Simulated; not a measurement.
# Timings for CH5Si2: PBE, CCSD(T) and more

CH5Si2 (SMILES [SiH2]=[C-][SiH3]) has 8 atoms, and is taken here with a charge of −1 and with spin multiplicity 1. A run at the CCSD(T)/def2-TZVPPD level (218 basis functions) took 71 s, on 2 threads of an Arm Neoverse V1. Every run below took under five minutes.

Neighbour distances: Si–C 1.69 to 1.80 Å, Si–H 1.50 to 1.52 Å. Single points, run with an electronic-structure code. Settings: def2-TZVPPD (218 functions). Each one ran with 2 threads of an Arm Neoverse V1.
- PBE-D4: 2.9 s; energy −619.71618 hartree
- r²SCAN-D4: 6.5 s; energy −619.99017 hartree
- B3LYP-D4: 4.4 s; energy −620.12984 hartree
- PBE0-D4: 4.2 s; energy −619.77314 hartree, HOMO–LUMO gap 4.27 eV
- ωB97M-V: 14 s; energy −619.99263 hartree
- CCSD(T) (11 frozen orbitals): 71 s; energy −619.08444 hartree, correlation energy −0.50201 hartree

At the same numerical settings on the same kind of machine, r²SCAN-D4 took about 2.2 times as long as PBE-D4, ωB97M-V about 4.8 times and CCSD(T) about 24 times.

The CCSD(T) run was launched with `dft run in.yaml --threads 2 --pin off --events-out ev --progress --plain --max-ram 4352MiB`.

Each time is the wall time of a single run on a host shared with other jobs, which makes it rough. The program was a development build of December 2026, and later builds may differ in speed. Unless noted, its times include a search for a lower state from other starts. The results hold for the settings shown, and need not be converged.
